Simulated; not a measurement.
# The cost of calculations on C5H8AlNO

C5H8AlNO has 16 atoms, and is taken here as neutral and with spin multiplicity 1. A run at the r²SCAN-D4/def2-SVP level (156 basis functions) took 2.4 s, on 4 threads of an Arm Neoverse V1.

Neighbour distances include: Al–O 1.90 Å, Al–N 1.79 Å, Al–C 1.96 Å, C–O 1.34 to 1.42 Å. Single points, run with an electronic-structure code. Each one ran with 4 threads of an Arm Neoverse V1.
- r²SCAN-D4 (def2-SVP, 156 functions; no search from other starts): 2.4 s; energy −567.19485 hartree
- HF (STO-3G, 52 functions): 0.22 s; energy −558.27379 hartree

No ratio is drawn from the two times, since the runs differ in settings.

The r²SCAN-D4/def2-SVP run was launched with `dft run input.yaml --threads 4 --pin off --max-ram 7830MiB --events-out events.jsonl --progress --plain --runs-dir runs`.

Times are wall-clock times, each measured once on a shared host, where other jobs can slow it. The program was a development build of December 2026, and later builds may differ in speed. Unless noted, its times include a search for a lower state from other starts. Results belong to these settings; their convergence is not shown here.
